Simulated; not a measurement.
# How long does CCSD(T) take for MgP?

MgP has 2 atoms, and is taken here with a charge of +1 and with spin multiplicity 3, which need not be its ground state. A run at the CCSD(T)/def2-QZVPP level (133 basis functions) took 58 s, on 4 threads of an Arm Neoverse V1.

Neighbour distances: Mg–P 2.54 Å. Single points, computed with an electronic-structure code. Settings: def2-QZVPP (133 functions); unrestricted.

| Method | Energy (hartree) | Correlation energy (hartree) | Wall time | Hardware | Notes |
| --- | --- | --- | --- | --- | --- |
| BLYP | −541.14545 | – | 9.5 s | 1 thread, Arm Neoverse V1 |  |
| PBE | −540.84834 | – | 9.0 s | 1 thread, Arm Neoverse V1 |  |
| B97M-V | −540.99079 | – | 12 s | 1 thread, Arm Neoverse V1 |  |
| r²SCAN | −541.07260 | – | 10 s | 1 thread, Arm Neoverse V1 |  |
| HF | −540.10888 | – | 6.0 s | 1 thread, Arm Neoverse V1 |  |
| B3LYP | −541.16519 | – | 6.0 s | 1 thread, Arm Neoverse V1 |  |
| PBE0 | −540.89153 | – | 6.0 s | 1 thread, Arm Neoverse V1 |  |
| ωB97M-V | −541.09082 | – | 17 s | 1 thread, Arm Neoverse V1 |  |
| B2PLYP | −540.89272 | – | 15 s | 1 thread, Arm Neoverse V1 | 10 frozen orbitals |
| CCSD(T) | −540.24881 | −0.13992 | 58 s | 4 threads, Arm Neoverse V1 | 10 frozen orbitals |

No ratio to PBE is drawn for the higher levels, because of different hardware or searches for a lower state. ⟨S²⟩ of the unrestricted determinant reaches 2.57, against 2.00 for a pure spin state. The T1 diagnostic reaches 0.096, so coupled cluster is less dependable here than usual.

The CCSD(T) run was launched with `dft run in.yaml --threads 4 --pin off --events-out ev --progress --plain --max-ram 9574MiB`.

Each time is the wall time of a single run on a shared host, where other jobs can slow it. The times of the program are those of a development build of December 2026. Unless noted, its times include a search for a lower state from other starts. The results hold for the settings shown, and need not be converged.
